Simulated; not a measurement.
# What HF and r²SCAN cost for C4H7BN2O2

C4H7BN2O2 (SMILES OB(O)Cn1cccn1) has 16 atoms, and is taken here as neutral and with spin multiplicity 1. A run at the r²SCAN-D4/def2-SVP level (161 basis functions) took 1.7 s, on 4 threads of an Arm Neoverse V2. Every run below took under ten seconds.

Neighbour distances include: N–N 1.33 Å, C–N 1.32 to 1.44 Å, B–O 1.34 to 1.35 Å, C–C 1.38 to 1.40 Å. Single points, computed with an electronic-structure code. Hardware for each run: 4 threads of an Arm Neoverse V2.
- r²SCAN-D4 (def2-SVP, 161 functions; no search from other starts): 1.7 s; energy −440.98263 hartree
- HF (STO-3G, 52 functions): 0.20 s; energy −433.32381 hartree

No cost ratio is given, since the runs differ in settings.

The r²SCAN-D4/def2-SVP run was launched with `dft run input.yaml --threads 4 --pin off --max-ram 7830MiB --events-out events.jsonl --progress --plain --runs-dir runs`.

Times are wall-clock times, each measured once on a shared host, where other jobs can slow it. The program was a development build of December 2026, and later builds may differ in speed. Unless noted, its times include a search for a lower state from other starts. Results belong to these settings; their convergence is not shown here.
